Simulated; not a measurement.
What PBE and MP2 cost for Si9H15

Si9H15 has 24 atoms, and is taken here as neutral and with spin multiplicity 2. A run at the MP2/def2-SVP level (237 basis functions) needed 24 s, on 6 threads of an Intel Xeon at 2.5 GHz, building on an earlier run. Every run below took under five minutes.

Neighbour distances: Si–Si 2.33 to 2.37 Å, Si–H 1.49 to 1.50 Å. Single points, run with an electronic-structure code. Settings: unrestricted; no search from other starts; started from an earlier run. Hardware for each run: 6 threads of an Intel Xeon at 2.5 GHz.

Method     Basis                      Energy (hartree)  Correlation energy (hartree)  Dipole (D)  Wall time  Notes
BLYP-D4    def2-TZVP (423 functions)  −2614.53485       –                             –           37 s
PBE-D4     def2-TZVP (423 functions)  −2613.21446       –                             0.23        43 s       also forces
r²SCAN-D4  def2-TZVP (423 functions)  −2614.30890       –                             –           69 s
PBE0-D4    def2-TZVP (423 functions)  −2613.47833       –                             –           1.7 min
MP2        def2-SVP (237 functions)   −2609.15803       −0.87110                      –           24 s       45 frozen orbitals

No ratio to PBE-D4/def2-TZVP is drawn for r²SCAN-D4/def2-TZVP, PBE0-D4/def2-TZVP or MP2/def2-SVP, since the runs differ in settings.

The MP2/def2-SVP run was launched with:
    dft run in.yaml --threads 6 --pin off --events-out ev --progress --plain --max-ram 7833MiB

Times are wall-clock times, each measured once on a shared host, where other jobs can slow it. The program was a development build of December 2026, and later builds may differ in speed. Results belong to these settings; their convergence is not shown here.
